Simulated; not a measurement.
# What r²SCAN and HSE06 cost for In11SnP12

The system is a supercell of composition In11SnP12 with a charge of +1 per cell. A run at the HSE06 level (24 atoms, 1×1×1 shifted k mesh) took 13 s, on one NVIDIA H100 GPU and 4 threads of an AMD EPYC 7R13 (Zen 3). Every run below took under a minute.

Cell: 24 atoms, edges of 8.313, 8.313 and 12.469 Å, angles of 60°, 25.39 Å³ per atom. Single points with forces, populations and analysis of states, computed with an electronic-structure code. Settings: a 1×1×1 shifted k mesh; no spin polarisation; symmetry off.

| Method | Basis | Gap (eV) | Largest force (eV/Å) | Wall time | Hardware |
| --- | --- | --- | --- | --- | --- |
| r²SCAN | PAW, 500 eV | 1.91 | 0.092 | 20 s | 4 threads, AMD EPYC 7R13 (Zen 3) |
| HSE06 | PAW, 420 eV | – | 0.127 | 13 s | 1 × NVIDIA H100 + 4 threads, AMD EPYC 7R13 (Zen 3) |

No cost ratio is given, since the runs differ in hardware and settings. At one k point in this cell, the results of HSE06 may be off.

The HSE06 run was launched with `dft run in.yaml --threads 4 --pin off --max-ram 61750MiB --runs-dir r --events-out ev --progress --plain --backend cuda --devices 0, --max-vram 37GiB`.

Times are wall-clock times, each measured once on a host shared with other jobs, which makes it rough. Other jobs may have used the GPU too. The times of the program are those of a development build of December 2026. Gaps lie between the cell's highest filled and lowest empty level on the k mesh. The 1×1×1 mesh is coarse, and a denser one would cost more. Results belong to these settings; their convergence is not shown here.
